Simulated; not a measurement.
The cost of calculations on C4H6OSSi

C4H6OSSi (SMILES C#CC1CO[SiH2]S1) has 13 atoms, and is taken here as neutral and with spin multiplicity 1. A run at the r²SCAN-D4/def2-SVP level (136 basis functions) needed 2.2 s, on 4 threads of an Arm Neoverse V1. Every run below took under ten seconds.

Neighbour distances include: Si–S 2.15 Å, C–S 1.85 Å, Si–O 1.63 Å, C–O 1.40 Å. Single points, computed with an electronic-structure code. Each one ran with 4 threads of an Arm Neoverse V1.

Method     Basis                     Energy (hartree)  Wall time  Notes
r²SCAN-D4  def2-SVP (136 functions)  −918.34331        2.2 s      no search from other starts
HF         STO-3G (49 functions)     −905.70115        0.20 s

No cost ratio is given, since the runs differ in settings.

The r²SCAN-D4/def2-SVP run was launched with:
    dft run input.yaml --threads 4 --pin off --max-ram 7830MiB --events-out events.jsonl --progress --plain --runs-dir runs

Times are wall-clock times, each measured once on a shared host, where other jobs can slow it. The times of the program are those of a development build of December 2026. Unless noted, its times include a search for a lower state from other starts. The results hold for the settings shown, and need not be converged.
